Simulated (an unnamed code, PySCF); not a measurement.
What r²SCAN and CCSD(T) cost for C4H5ClGeN2

C4H5ClGeN2 (SMILES Clc1cnc[c]([GeH3])n1) has 13 atoms, and is taken here as neutral and with spin multiplicity 1. A run at the CCSD(T)/def2-SVP level (159 basis functions) took 3.0 min in the unnamed code, on 2 threads of an Intel Xeon at 2.5 GHz (Skylake/Cascade Lake).

Neighbour distances include: Ge–C 1.97 Å, C–Cl 1.74 Å, C–N 1.32 to 1.35 Å, C–C 1.40 to 1.41 Å. Single points, run with the unnamed code. Each run used 2 threads of an Intel Xeon at 2.5 GHz (Skylake/Cascade Lake).

Method   Basis                       Energy (hartree)  Correlation energy (hartree)  Wall time  Notes
MP2      def2-TZVPP (346 functions)  −2799.68825       −1.46408                      69 s       20 frozen orbitals
CCSD(T)  def2-SVP (159 functions)    −2798.79315       −1.28709                      3.0 min    20 frozen orbitals

No cost ratio is given, since the runs differ in settings.

Another geometry was used too. Neighbour distances include: Ge–C 1.95 Å, C–Cl 1.72 Å, C–N 1.32 to 1.33 Å, C–C 1.39 Å. Single point, run with PySCF 2.14.0 (with in-house routines). Settings: def2-SVP (159 functions); density fitting; continuum solvent, benzene; PBE0. Result: energy −2800.79632 hartree, HOMO–LUMO gap 5.68 eV, dipole 1.25 D.

Neighbour distances include: Ge–C 1.95 Å, C–Cl 1.72 Å, C–N 1.32 to 1.33 Å, C–C 1.39 Å. Single point, computed with the unnamed code. Settings: def2-SVP (159 functions); no search from other starts. r²SCAN-D4 took 7.5 s on 2 threads of an Intel Xeon at 2.5 GHz (Skylake/Cascade Lake). Result: energy −2801.33159 hartree, HOMO–LUMO gap 3.62 eV.

The CCSD(T)/def2-SVP run was launched with:
    dft run input.yaml --threads 2 --pin off --max-ram 5220MiB --events-out events.jsonl --progress --plain --runs-dir runs

Each time is the wall time of a single run on a shared host, where other jobs can slow it. The unnamed code was a development build of December 2026, and later builds may differ in speed. Unless noted, its times include a search for a lower state from other starts. The results hold for the settings shown, and need not be converged.
